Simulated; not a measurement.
# SiAsH: results and run times by method

SiAsH has 3 atoms, and is taken here as neutral and with spin multiplicity 3, which need not be its ground state. A run at the CCSD(T)/def2-QZVPP level (189 basis functions) took 47 min, on 1 thread of an Arm Neoverse V1.

Neighbour distances: Si–As 2.20 Å, Si–H 1.51 Å. Single points, computed with an electronic-structure code.

| Method | Basis | Energy (hartree) | Correlation energy (hartree) | Wall time | Hardware | Notes |
| --- | --- | --- | --- | --- | --- | --- |
| PBE | cc-pVDZ (50 functions) | −2525.36248 | – | 4.9 s | 1 thread, AMD EPYC 7R13 (Zen 3) | unrestricted |
| r²SCAN | cc-pVDZ (50 functions) | −2525.80933 | – | 9.0 s | 1 thread, AMD EPYC 7R13 (Zen 3) | unrestricted |
| HF | cc-pVDZ (50 functions) | −2523.62022 | – | 3.2 s | 1 thread, AMD EPYC 7R13 (Zen 3) | unrestricted |
| B3LYP | cc-pVDZ (50 functions) | −2525.90606 | – | 6.5 s | 1 thread, AMD EPYC 7R13 (Zen 3) | unrestricted |
| PBE0 | cc-pVDZ (50 functions) | −2525.45181 | – | 6.0 s | 1 thread, AMD EPYC 7R13 (Zen 3) | unrestricted |
| ωB97M-V | cc-pVDZ (50 functions) | −2525.69383 | – | 14 s | 1 thread, AMD EPYC 7R13 (Zen 3) | unrestricted |
| B2PLYP | cc-pVDZ (50 functions) | −2525.29751 | – | 7.5 s | 1 thread, AMD EPYC 7R13 (Zen 3) | 19 frozen orbitals; unrestricted |
| RPA@PBE | cc-pVDZ (50 functions) | −2523.90018 | −0.31381 | 9.0 s | 1 thread, AMD EPYC 7R13 (Zen 3) | 19 frozen orbitals; unrestricted |
| CCSD(T) | cc-pVDZ (50 functions) | −2523.81294 | −0.20606 | 10 s | 1 thread, AMD EPYC 7R13 (Zen 3) | 19 frozen orbitals; restricted open-shell |
| CCSD(T) | def2-QZVPP (189 functions) | −2523.96265 | −0.26439 | 47 min | 1 thread, Arm Neoverse V1 | 19 frozen orbitals; restricted open-shell |
| CCSDT(Q) | cc-pVDZ (50 functions) | −2523.81599 | −0.20911 | 26 s | 1 thread, AMD EPYC 7R13 (Zen 3) | 19 frozen orbitals; restricted open-shell |
| CCSDTQ | cc-pVDZ (50 functions) | −2523.81605 | −0.20917 | 62 s | 1 × NVIDIA H100 + 2 threads, AMD EPYC 7R13 (Zen 3) | 19 frozen orbitals; restricted open-shell |

No ratio to PBE/cc-pVDZ is drawn for the higher levels, because of different hardware or settings or searches for a lower state. ⟨S²⟩ of the unrestricted determinant reaches 2.42, against 2.00 for a pure spin state. CCSDTQ/cc-pVDZ lies 3.11 millihartree below CCSD(T)/cc-pVDZ.

The CCSD(T)/def2-QZVPP run was launched with `dft run in.yaml --threads 1 --pin off --events-out ev --progress --plain --max-ram 2393MiB`.

Times are wall-clock times, each measured once on a host shared with other jobs, which makes it rough. Other jobs may have used the GPU too. The times of the program are those of a development build of December 2026. Unless noted, its times include a search for a lower state from other starts. Results belong to these settings; their convergence is not shown here.
